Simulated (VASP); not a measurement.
# Timings for ZrH: PBEsol, r²SCAN and more

The system is a crystal of composition ZrH. A relaxation of cell and atoms at the r²SCAN level (4 atoms, 7×7×5 k mesh) finished in 4.1 min in VASP, with 1 MPI rank on an Intel Xeon.

Starting cell: 4 atoms, space group P4_2/mmc, edges of 3.243, 3.243 and 4.948 Å, angles of 90°, 13.01 Å³ per atom. Relaxations of cell and atoms, run with VASP 6.6.1. Settings: no spin polarisation. Each one ran with 1 MPI rank on an Intel Xeon.
- PBEsol (plane waves to 500 eV with PAW (H, Zr_sv); 10×10×6 mesh): 3.0 min; relaxed volume 12.70 Å³/atom, no gap
- RPBE (plane waves to 500 eV with PAW (H, Zr_sv); 10×10×6 mesh): 1.8 min; relaxed volume 13.36 Å³/atom, no gap
- r²SCAN (plane waves to 550 eV with PAW (H, Zr_sv); 7×7×5 mesh): 4.1 min; relaxed volume 13.12 Å³/atom, no gap
- r²SCAN (plane waves to 550 eV with PAW (H, Zr_sv); 14×14×10 mesh): 23 min; relaxed volume 13.11 Å³/atom, no gap

No ratio to PBEsol is drawn for r²SCAN (7×7×5 mesh) or r²SCAN (14×14×10 mesh), since the runs differ in settings. The times of r²SCAN (7×7×5 mesh) and r²SCAN (14×14×10 mesh) include a first relaxation with PBE, which took 49 s and 3.7 min.

Each step of the r²SCAN (7×7×5 mesh) run was launched with `mpirun -np 1 vasp_std > vasp.out`.

Each time is the wall time of a single run on a shared host, where other jobs can slow it. Results belong to these settings; their convergence is not shown here.
